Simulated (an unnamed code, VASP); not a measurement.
HgTe at 8 levels of theory: results, times and hardware

The system is a crystal of composition HgTe. A relaxation of cell and atoms at the B3LYP level (2 atoms, 4×4×4 k mesh) finished in 3.0 min in the unnamed code, on 2 threads of an Intel Xeon at 2.5 GHz (Skylake/Cascade Lake).

Starting cell: 2 atoms, space group F-43m, edges of 4.546 Å, angles of 60°, 33.22 Å³ per atom. Relaxations of cell and atoms, computed with the unnamed code. Settings: no spin polarisation.

Method        Basis        k mesh  Relaxed volume (Å³/atom)  Gap (eV)  Wall time  Hardware                                                 Notes
PBE           PAW, 420 eV  7×7×7   36.79                     none      16 s       2 threads, Intel Xeon at 2.5 GHz (Skylake/Cascade Lake)
r²SCAN+rVV10  PAW, 500 eV  7×7×7   34.75                     none      30 s       2 threads, Intel Xeon Platinum 8375C (Ice Lake)
HF            PAW, 420 eV  4×4×4   38.07                     5.21      2.9 min    2 threads, Intel Xeon at 2.7 GHz
B3LYP         PAW, 420 eV  4×4×4   38.14                     none      3.0 min    2 threads, Intel Xeon at 2.5 GHz (Skylake/Cascade Lake)  also fields on a grid
HSE06         PAW, 420 eV  4×4×4   35.71                     none      85 s       2 threads, Intel Xeon at 2.7 GHz

No ratio to PBE is drawn for r²SCAN+rVV10, B3LYP or HSE06, since the runs differ in hardware or settings.

The cell is the same as at the start above. Single points, computed with VASP 6.6.1. Settings: plane waves to 520 eV with PAW (Hg, Te); a 4×4×4 k mesh; no spin polarisation.

Method  Gap (eV)  Pressure (GPa)
LDA     none      0.9
r²SCAN  none      3.7
HF      5.04      5.1
HSE06   none      3.4

Another cell: 2 atoms, space group F-43m, edges of 4.559 Å, angles of 60°, 33.49 Å³ per atom. Single points with forces and stress, run with the unnamed code.

Method      Basis                           k mesh  Gap (eV)  Pressure (GPa)  Wall time  Hardware                                            Notes
PBE         PAW, 420 eV                     6×6×6   none      4.1             0.82 s     4 threads, Arm Neoverse V1                          no spin polarisation
r²SCAN+SOC  fully relativistic PAW, 500 eV  6×6×6   none      2.3             7.0 s      1 × NVIDIA H100 + 2 threads, AMD EPYC 7R13 (Zen 3)  noncollinear spin; also bands on a path and fields on a grid
HSE06       PAW, 420 eV                     4×4×4   0.03      2.9             20 s       1 × NVIDIA H100 + 2 threads, AMD EPYC 7R13 (Zen 3)  no spin polarisation; also bands on a path

No ratio to PBE is drawn for r²SCAN+SOC or HSE06, since the runs differ in hardware and settings.

The B3LYP run was launched with:
    dft run input.yaml --threads 2 --pin off --max-ram 5632MiB --backend cpu --events-out ev --progress --plain --runs-dir out

Each time is the wall time of a single run on a host shared with other jobs, which makes it rough. Other jobs may have used the GPU too. The unnamed code was a development build of December 2026, and later builds may differ in speed. With spin, its times can include a search for a lower state. Gaps are read on the k mesh, which can miss the band edges. The results hold for the settings shown, and need not be converged.
